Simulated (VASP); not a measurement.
# How long does r²SCAN take for K3Ba?

The system is a crystal of composition K3Ba. A relaxation of cell and atoms at the r²SCAN level (4 atoms, 8×8×8 k mesh) took 29 min in VASP, with 1 MPI rank on an Intel Xeon (Emerald Rapids).

Starting cell: 4 atoms, space group Fm-3m, edges of 7.416 Å, angles of 60°, 72.09 Å³ per atom. Relaxations of cell and atoms, computed with VASP 6.6.1. Settings: plane waves to 600 eV with PAW (Ba_sv, K_sv); no spin polarisation.

| Method | k mesh | Relaxed volume (Å³/atom) | Gap (eV) | Wall time | Hardware |
| --- | --- | --- | --- | --- | --- |
| LDA | 3×3×3 | 61.94 | none | 2.1 min | 1 MPI rank, Intel Xeon Platinum 8559C (Emerald Rapids) |
| PBEsol | 8×8×8 | 68.37 | none | 13 min | 1 MPI rank, Intel Xeon |
| r²SCAN | 8×8×8 | 74.10 | none | 29 min | 1 MPI rank, Intel Xeon (Emerald Rapids) |

No ratio to LDA is drawn for r²SCAN, since the runs differ in hardware and settings. The cell relaxes to 74.10 Å³ per atom with r²SCAN, against 68.37 with PBEsol. The time of r²SCAN includes a first step with PBE, which took 2.2 min.

Each step of the r²SCAN run was launched with `mpirun -np 1 vasp_std > vasp.out`.

Times are wall-clock times, each measured once on a host shared with other jobs, which makes it rough. Results belong to these settings; their convergence is not shown here.
